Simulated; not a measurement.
# What PBE and r²SCAN cost for CaGa

The system is a crystal of composition CaGa. A relaxation of cell and atoms at the r²SCAN level (2 atoms, 14×14×14 k mesh) finished in 52 s, on 1 thread of a virtual AMD Turin (Zen 5). Every run below took under a minute.

Starting cell: 2 atoms, space group Pm-3m, edges of 3.753 Å, angles of 90°, 26.43 Å³ per atom. Relaxations of cell and atoms, run with an electronic-structure code. Settings: a 14×14×14 k mesh; no spin polarisation.
- PBE (plane waves to 420 eV with PAW): 55 s on 1 thread of an Arm Neoverse N1; relaxed volume 24.84 Å³/atom, no gap
- r²SCAN (plane waves to 500 eV with PAW): 52 s on 1 thread of a virtual AMD Turin (Zen 5); relaxed volume 24.32 Å³/atom, no gap

No cost ratio is given, since the runs differ in hardware and settings.

The r²SCAN run was launched with `dft run input.yaml --threads 1 --pin off --max-ram 3072MiB --backend cpu --events-out ev --progress --plain --runs-dir out`.

Each time is the wall time of a single run on a host shared with other jobs, which makes it rough. The times of the program are those of a development build of December 2026. Results belong to these settings; their convergence is not shown here.
